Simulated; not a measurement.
# InSi17N23 at 2 levels of theory: results, times and hardware

The system is a supercell of composition InSi17N23 with a charge of +2 per cell. A run at the HSE06 level (41 atoms, 1×1×1 shifted k mesh) finished in 7.9 s, on one NVIDIA GB300 GPU and 8 threads of an Arm Neoverse V2.

Cell: 41 atoms, edges of 7.625, 7.625 and 8.731 Å, angles of 90°, 90° and 120°, 10.72 Å³ per atom. Single point with forces, populations and analysis of states, run with an electronic-structure code. Settings: plane waves to 420 eV with PAW; a 1×1×1 shifted k mesh; no spin polarisation; symmetry off. HSE06 took 7.9 s on one NVIDIA GB300 GPU and 8 threads of an Arm Neoverse V2. Result: gap 2.68 eV, largest force 0.379 eV/Å.

Starting cell: 41 atoms, edges of 7.625, 7.625 and 8.731 Å, angles of 90°, 90° and 120°, 10.72 Å³ per atom. Its atoms' positions may differ from those above. Relaxation of the atoms, computed with an electronic-structure code. Further output: populations. Settings: plane waves to 420 eV with PAW; a 1×1×1 shifted k mesh; no spin polarisation; symmetry off. PBEsol took 14 s on one NVIDIA GB300 GPU and 8 threads of an Arm Neoverse V2. Result: gap 1.45 eV.

The HSE06 run was launched with `dft run in.yaml --threads 8 --pin off --max-ram 118750MiB --runs-dir r --events-out ev --progress --plain --backend cuda --devices 0,`.

Each time is the wall time of a single run on a shared host, where other jobs can slow it. Other jobs may have used the GPU too. The times of the program are those of a development build of December 2026. Gaps lie between the cell's highest filled and lowest empty level on the k mesh. The 1×1×1 mesh is coarse, and a denser one would cost more. The results hold for the settings shown, and need not be converged.
